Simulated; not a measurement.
# Si2NH4O: results and run times by method

Si2NH4O has 8 atoms, and is taken here as neutral and with spin multiplicity 2. A run at the CCSD(T)/def2-SVP level (84 basis functions) finished in 8.1 s, on 2 threads of an Arm Neoverse V1. Every run below took under ten seconds.

Neighbour distances include: Si–Si 2.50 Å, Si–O 1.71 to 1.73 Å, Si–N 1.76 to 1.77 Å, Si–H 1.50 to 1.53 Å. Single points, computed with an electronic-structure code. Settings: unrestricted. Hardware for each run: 2 threads of an Arm Neoverse V1.
- PBE0 (def2-TZVPD, 199 functions; also forces): 8.1 s; energy −711.11942 hartree, dipole 2.12 D
- MP2 (def2-TZVPP, 202 functions; 12 frozen orbitals): 4.5 s; energy −710.32546 hartree, correlation energy −0.65810 hartree
- CCSD(T) (def2-SVP, 84 functions; 12 frozen orbitals): 8.1 s; energy −709.85328 hartree, correlation energy −0.57003 hartree

No ratio to PBE0/def2-TZVPD is drawn for MP2/def2-TZVPP or CCSD(T)/def2-SVP, since the runs differ in settings.

Another geometry was used too. Neighbour distances include: Si–Si 2.51 Å, Si–O 1.65 to 1.69 Å, Si–N 1.75 Å, Si–H 1.45 to 1.46 Å. Single point, computed with an electronic-structure code. Settings: def2-SVP (84 functions); unrestricted; no search from other starts. r²SCAN-D4 took 2.5 s on 2 threads of an Arm Neoverse V1. Result: energy −711.01020 hartree.

The CCSD(T)/def2-SVP run was launched with `dft run input.yaml --threads 2 --pin off --max-ram 4350MiB --events-out events.jsonl --progress --plain --runs-dir runs`.

Times are wall-clock times, each measured once on a shared host, where other jobs can slow it. The times of the program are those of a development build of December 2026. Unless noted, its times include a search for a lower state from other starts. Results belong to these settings; their convergence is not shown here.
